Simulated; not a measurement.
# Na2Br at 4 levels of theory: results, times and hardware

Na2Br has 3 atoms, and is taken here with a charge of +1 and with spin multiplicity 1. A run at the CCSD(T)/def2-TZVPP level (112 basis functions) finished in 3.1 s, on 4 threads of an Arm Neoverse V2, building on an earlier run. Every run below took under ten seconds.

Neighbour distances: Na–Br 2.71 Å, Na–Na 3.29 Å. Single points, computed with an electronic-structure code. Hardware for each run: 4 threads of an Arm Neoverse V2.

| Method | Basis | Energy (hartree) | Correlation energy (hartree) | HOMO–LUMO gap (eV) | Wall time | Notes |
| --- | --- | --- | --- | --- | --- | --- |
| PBE-D4 | def2-TZVP (112 functions) | −2898.02572 | – | 3.16 | 1.0 s | no search from other starts; started from an earlier run |
| r²SCAN-D4 | def2-TZVP (112 functions) | −2898.57597 | – | 4.07 | 1.7 s | no search from other starts; started from an earlier run |
| PBE0-D4 | def2-TZVP (112 functions) | −2898.14755 | – | 4.96 | 1.0 s |  |
| CCSD(T) | def2-TZVPP (112 functions) | −2896.69759 | −0.63689 | – | 3.1 s | 11 frozen orbitals; no search from other starts; started from an earlier run |

No ratio to PBE-D4/def2-TZVP is drawn for r²SCAN-D4/def2-TZVP, PBE0-D4/def2-TZVP or CCSD(T)/def2-TZVPP, because of different settings or a start from an earlier run.

The CCSD(T)/def2-TZVPP run was launched with `dft run in.yaml --threads 4 --pin off --events-out ev --progress --plain --max-ram 3916MiB`.

Times are wall-clock times, each measured once on a host shared with other jobs, which makes it rough. The program was a development build of December 2026, and later builds may differ in speed. Unless noted, its times include a search for a lower state from other starts. Results belong to these settings; their convergence is not shown here.
